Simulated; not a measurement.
# Timings for CH7BSSi: wPBEh and B3LYP

CH7BSSi (SMILES CB[SiH2]S) has 11 atoms, and is taken here as neutral and with spin multiplicity 3, which need not be its ground state. A run at the B3LYP-D4/6-31++G** level (122 basis functions) finished in 9.5 s, on 2 threads of an Arm Neoverse V2. Every run below took under a minute.

Neighbour distances include: Si–S 2.15 Å, B–Si 2.02 Å, B–C 1.55 Å, S–H 1.34 Å. Single points, run with an electronic-structure code. Each one ran with 2 threads of an Arm Neoverse V2.

| Method | Basis | Energy (hartree) | Wall time | Notes |
| --- | --- | --- | --- | --- |
| wPBEh | pcseg-2 (226 functions) | −754.46785 | 12 s | unrestricted |
| B3LYP-D4 | 6-31++G** (122 functions) | −754.74775 | 9.5 s | restricted open-shell |

No ratio is drawn from the two times, since the runs differ in settings.

The B3LYP-D4/6-31++G** run was launched with `dft run in.yaml --threads 2 --pin off --events-out ev --progress --plain --max-ram 4352MiB`.

Each time is the wall time of a single run on a shared host, where other jobs can slow it. The times of the program are those of a development build of December 2026. Unless noted, its times include a search for a lower state from other starts. The results hold for the settings shown, and need not be converged.
